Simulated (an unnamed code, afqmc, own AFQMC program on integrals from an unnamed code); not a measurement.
# C3H9N: results and run times by method

C3H9N has 13 atoms, and is taken here with a charge of +1 and with spin multiplicity 2. A run at the CCSD(T)/def2-TZVPP level (250 basis functions) finished in 37 s in the unnamed code, on one NVIDIA H100 GPU and 1 thread of an AMD EPYC 7R13 (Zen 3).

Neighbour distances: C–N 1.46 Å, C–C 1.52 Å, N–H 1.02 Å, C–H 1.10 to 1.11 Å. The geometry need not be a minimum. Single points, run with the unnamed code. Settings: unrestricted.

| Method | Basis | Energy (hartree) | Correlation energy (hartree) | Wall time | Hardware | Notes |
| --- | --- | --- | --- | --- | --- | --- |
| PBE | def2-TZVP (178 functions) | −173.97785 | – | 9.5 s | 1 thread, AMD EPYC 7R13 (Zen 3) |  |
| r²SCAN | def2-TZVP (178 functions) | −174.10844 | – | 14 s | 1 thread, AMD EPYC 7R13 (Zen 3) |  |
| B3LYP | def2-TZVP (178 functions) | −174.22152 | – | 8.0 s | 1 thread, AMD EPYC 7R13 (Zen 3) |  |
| PBE0 | def2-TZVP (178 functions) | −174.00138 | – | 7.0 s | 1 thread, AMD EPYC 7R13 (Zen 3) |  |
| ωB97M-V | def2-TZVP (178 functions) | −174.10707 | – | 23 s | 1 thread, AMD EPYC 7R13 (Zen 3) |  |
| B2PLYP | def2-TZVP (178 functions) | −174.03947 | – | 12 s | 1 thread, AMD EPYC 7R13 (Zen 3) | 4 frozen orbitals |
| MP2 | def2-QZVPP (498 functions) | −173.81227 | −0.74432 | 19 s | 1 × NVIDIA H100 + 1 thread, AMD EPYC 7R13 (Zen 3) | 4 frozen orbitals |
| CCSD(T) | def2-TZVPP (250 functions) | −173.84056 | −0.78091 | 37 s | 1 × NVIDIA H100 + 1 thread, AMD EPYC 7R13 (Zen 3) | 4 frozen orbitals |

No ratio to PBE/def2-TZVP is drawn for the higher levels, because of different hardware or settings or searches for a lower state.

The geometry is the same as above. Single point, run with afqmc (an in-house AFQMC program). Settings: def2-TZVP (178 functions); unrestricted; 25 correlated electrons; integrals made beforehand. AFQMC/CISD (phaseless, with the CISD trial state; statistical error 0.66 millihartree) result: energy −173.81772 hartree.

The CCSD(T)/def2-TZVPP run was launched with `dft run in.yaml --threads 1 --pin off --events-out ev --progress --plain --max-ram 24576MiB --backend cuda --devices 0, --max-vram 18GiB`.

Each time is the wall time of a single run on a host shared with other jobs, which makes it rough. Other jobs may have used the GPU too. The times of the unnamed code are those of a development build of December 2026. Unless noted, its times include a search for a lower state from other starts. Results belong to these settings; their convergence is not shown here.
